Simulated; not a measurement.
# What PBE and HSE06 cost for Si128C127

The system is a supercell of composition Si128C127 with a charge of −1 per cell. A run at the HSE06 level (255 atoms, 1×1×1 shifted k mesh) finished in 5.6 min, on one NVIDIA GB300 GPU and 32 threads of an Arm Neoverse V2. Every run below took under ten minutes.

Cell: 255 atoms, edges of 12.312, 10.663 and 20.152 Å, angles of 90°, 10.37 Å³ per atom. Single points with forces and populations, computed with an electronic-structure code. Settings: spin-polarised.

| Method | Basis | k mesh | Gap (eV) | Largest force (eV/Å) | Net moment (μB) | Wall time | Hardware | Notes |
| --- | --- | --- | --- | --- | --- | --- | --- | --- |
| PBE | PAW, 420 eV | 1×1×1 shifted | 0.47 | 0.097 | 1.00 | 34 s | 1 × NVIDIA H100 + 4 threads, AMD EPYC 7R13 (Zen 3) | symmetry off; also analysis of states |
| PBEsol | PAW, 420 eV | 2×2×2 shifted | 0.37 | 0.030 | 1.00 | 32 s | 1 × NVIDIA H100 + 4 threads, AMD EPYC 7R13 (Zen 3) |  |
| r²SCAN | PAW, 500 eV | 1×1×1 shifted | 0.89 | 0.164 | 1.00 | 47 s | 1 × NVIDIA H100 + 4 threads, AMD EPYC 7R13 (Zen 3) | symmetry off; also analysis of states |
| HSE06 | PAW, 420 eV | 1×1×1 shifted | – | 0.154 | – | 5.6 min | 1 × NVIDIA GB300 + 32 threads, Arm Neoverse V2 | symmetry off; also analysis of states |

No ratio to PBE is drawn for r²SCAN or HSE06, since the runs differ in hardware or settings. At one k point in this cell, the results of HSE06 may be off.

The HSE06 run was launched with `dft run in.yaml --threads 32 --pin off --max-ram 171000MiB --runs-dir r --events-out ev --progress --plain --backend cuda --devices 0,`.

Times are wall-clock times, each measured once on a shared host, where other jobs can slow it. Other jobs may have used the GPU too. The times of the program are those of a development build of December 2026. With spin, its times can include a search for a lower state. Gaps lie between the cell's highest filled and lowest empty level on the k mesh. The results hold for the settings shown, and need not be converged.
